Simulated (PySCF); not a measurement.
# What BLYP and TPSSh cost for CeP5H

CeP5H has 7 atoms, and is taken here with a charge of +1 and with spin multiplicity 1. A run at the TPSSh level (128 basis functions) needed 14 s in PySCF, on 2 threads of an Arm Neoverse V1, building on an earlier run. Every run below took under a minute.

Neighbour distances: Ce–P 3.18 Å, P–P 2.16 Å, Ce–H 2.05 Å. Single points with forces, run with PySCF 2.14.0. Settings: Ce lcecp-1-SVP with ECP47, P def2-SVP, H def2-SVP (128 functions); density fitting; one f electron in the core, outside the multiplicity; started from an earlier run. Each one ran with 2 threads of an Arm Neoverse V1.

| Method | Energy (hartree) | HOMO–LUMO gap (eV) | Wall time |
| --- | --- | --- | --- |
| BLYP | −1738.85702 | 1.42 | 10 s |
| M06-L | −1738.89442 | 1.84 | 14 s |
| TPSSh | −1738.98186 | 2.35 | 14 s |
| ωB97X | −1738.83341 | 7.32 | 14 s |

No ratio to BLYP is drawn for M06-L, TPSSh or ωB97X, because of a start from an earlier run.

The TPSSh run was launched with `OMP_NUM_THREADS=2 python run.py`.

Each time is the wall time of a single run on a host shared with other jobs, which makes it rough. Results belong to these settings; their convergence is not shown here.
